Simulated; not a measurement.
# InSiH7O4 at 2 levels of theory: results, times and hardware

InSiH7O4 has 13 atoms, and is taken here as neutral and with spin multiplicity 1. A run at the r²SCAN-D4/def2-SVP level (135 basis functions) finished in 3.6 s, on 2 threads of an Arm Neoverse V2. Every run below took under ten seconds.

Neighbour distances: In–O 2.34 to 2.60 Å, Si–O 1.57 to 1.67 Å, Si–H 1.47 Å, O–H 0.95 to 0.99 Å. No bond of normal length joins InSiH5O3 and H2O, which come within 1.70 Å. Single points, run with an electronic-structure code. Hardware for each run: 2 threads of an Arm Neoverse V2.

| Method | Basis | Energy (hartree) | HOMO–LUMO gap (eV) | Wall time | Notes |
| --- | --- | --- | --- | --- | --- |
| r²SCAN-D4 | def2-SVP (135 functions) | −784.44485 | 5.03 | 3.6 s | no search from other starts; core potential |
| HF | STO-3G (63 functions) | −6267.86423 | – | 0.68 s |  |

No ratio is drawn from the two times, since the runs differ in settings.

The r²SCAN-D4/def2-SVP run was launched with `dft run input.yaml --threads 2 --pin off --max-ram 6090MiB --events-out events.jsonl --progress --plain --runs-dir runs`.

Times are wall-clock times, each measured once on a shared host, where other jobs can slow it. The program was a development build of December 2026, and later builds may differ in speed. Unless noted, its times include a search for a lower state from other starts. Results belong to these settings; their convergence is not shown here.
